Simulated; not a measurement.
The cost of calculations on CHCl2Si2

CHCl2Si2 (SMILES C#[Si][Si](Cl)Cl) has 6 atoms, and is taken here as neutral and with spin multiplicity 2. A run at the r²SCAN-D4/def2-SVP level (91 basis functions) took 9.0 s, on 2 threads of an Arm Neoverse V2.

Neighbour distances: Si–Cl 2.09 Å, Si–Si 2.26 Å, Si–C 1.72 Å, C–H 1.08 Å. Single points, run with an electronic-structure code. Settings: unrestricted. Each one ran with 2 threads of an Arm Neoverse V2.

Method     Basis                    Energy (hartree)  Wall time  Notes
r²SCAN-D4  def2-SVP (91 functions)  −1537.37037       9.0 s      no search from other starts
HF         STO-3G (42 functions)    −1518.26503       2.1 s

No cost ratio is given, since the runs differ in settings. ⟨S²⟩ of the unrestricted determinant reaches 2.27, against 0.75 for a pure spin state.

The r²SCAN-D4/def2-SVP run was launched with:
    dft run input.yaml --threads 2 --pin off --max-ram 4350MiB --events-out events.jsonl --progress --plain --runs-dir runs

Times are wall-clock times, each measured once on a host shared with other jobs, which makes it rough. The times of the program are those of a development build of December 2026. Unless noted, its times include a search for a lower state from other starts. The results hold for the settings shown, and need not be converged.
